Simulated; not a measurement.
# How long does HSE06 take for Ag3Cu13O8?

The system is a periodic cell of composition Ag3Cu13O8. A run at the HSE06 level (48 atoms, 1×1×1 k mesh) needed 15 s, on one NVIDIA GB200 GPU and 8 threads of an Arm Neoverse V2. Every run below took under a minute.

Cell: 48 atoms, space group P1, edges of 8.628 Å, angles of 90°, 13.38 Å³ per atom. Single points with forces, populations and analysis of states, run with an electronic-structure code. Settings: a 1×1×1 k mesh; no spin polarisation. Each run used one NVIDIA GB200 GPU and 8 threads of an Arm Neoverse V2.

| Method | Basis | Gap (eV) | Largest force (eV/Å) | Wall time |
| --- | --- | --- | --- | --- |
| r²SCAN | PAW, 500 eV | 0.65 | 0.388 | 3.1 s |
| HSE06 | PAW, 420 eV | 1.84 | 0.174 | 15 s |

No ratio is drawn from the two times, since the runs differ in settings.

The HSE06 run was launched with `dft run in.yaml --threads 8 --pin off --max-ram 118750MiB --runs-dir r --events-out ev --progress --plain --backend cuda --devices 0, --max-vram 170GiB`.

Times are wall-clock times, each measured once on a host shared with other jobs, which makes it rough. Other jobs may have used the GPU too. The program was a development build of December 2026, and later builds may differ in speed. Gaps are read on the k mesh, which can miss the band edges. The 1×1×1 mesh is coarse, and a denser one would cost more. Results belong to these settings; their convergence is not shown here.
